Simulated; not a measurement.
# CH2CuLiOSi: results and run times by method

CH2CuLiOSi has 7 atoms, and is taken here as neutral and with spin multiplicity 1. A run at the r²SCAN-D4/def2-SVP level (96 basis functions) needed 9.6 s, on 1 thread of an Intel Xeon at 2.5 GHz (Skylake/Cascade Lake).

Neighbour distances include: Cu–C 2.30 Å, Li–Cu 2.87 Å, Si–O 1.73 Å, Si–C 1.86 Å. Single points, run with an electronic-structure code. Each one ran with 1 thread of an Intel Xeon at 2.5 GHz (Skylake/Cascade Lake).

| Method | Basis | Energy (hartree) | Wall time | Notes |
| --- | --- | --- | --- | --- |
| r²SCAN-D4 | def2-SVP (96 functions) | −2051.40779 | 9.6 s | no search from other starts |
| HF | STO-3G (44 functions) | −2025.50808 | 9.0 s |  |

No cost ratio is given, since the runs differ in settings. A busy host probably lengthened the run of HF/STO-3G.

The r²SCAN-D4/def2-SVP run was launched with `dft run input.yaml --threads 1 --pin off --max-ram 2610MiB --events-out events.jsonl --progress --plain --runs-dir runs`.

Times are wall-clock times, each measured once on a host shared with other jobs, which makes it rough. The program was a development build of December 2026, and later builds may differ in speed. Unless noted, its times include a search for a lower state from other starts. The results hold for the settings shown, and need not be converged.
